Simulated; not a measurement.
Timings for PNH3SeF: r²SCAN and PBE0

PNH3SeF (SMILES N[PH](F)=[Se]) has 7 atoms, and is taken here as neutral and with spin multiplicity 3, which need not be its ground state. A run at the PBE0/def2-TZVPD level (204 basis functions) finished in 53 s, on 2 threads of an Arm Neoverse V1. Every run below took under a minute.

Neighbour distances include: P–Se 2.07 Å, P–F 1.62 Å, P–N 1.66 Å, P–H 1.41 Å. Single point, run with an electronic-structure code. Settings: def2-TZVPD (204 functions); unrestricted. PBE0 took 53 s on 2 threads of an Arm Neoverse V1. Result: energy −2898.71991 hartree.

Another geometry was used too. Neighbour distances include: P–Se 2.06 Å, P–F 1.64 Å, P–N 1.65 Å, P–H 1.39 Å. Single point, run with an electronic-structure code. Settings: def2-SVP (93 functions); unrestricted; no search from other starts. r²SCAN-D4 took 6.0 s on 2 threads of an Arm Neoverse V1. Result: energy −2898.55201 hartree.

The PBE0/def2-TZVPD run was launched with:
    dft run input.yaml --threads 2 --pin off --max-ram 4350MiB --events-out events.jsonl --progress --plain --runs-dir runs

Times are wall-clock times, each measured once on a host shared with other jobs, which makes it rough. The times of the program are those of a development build of December 2026. Unless noted, its times include a search for a lower state from other starts. The results hold for the settings shown, and need not be converged.
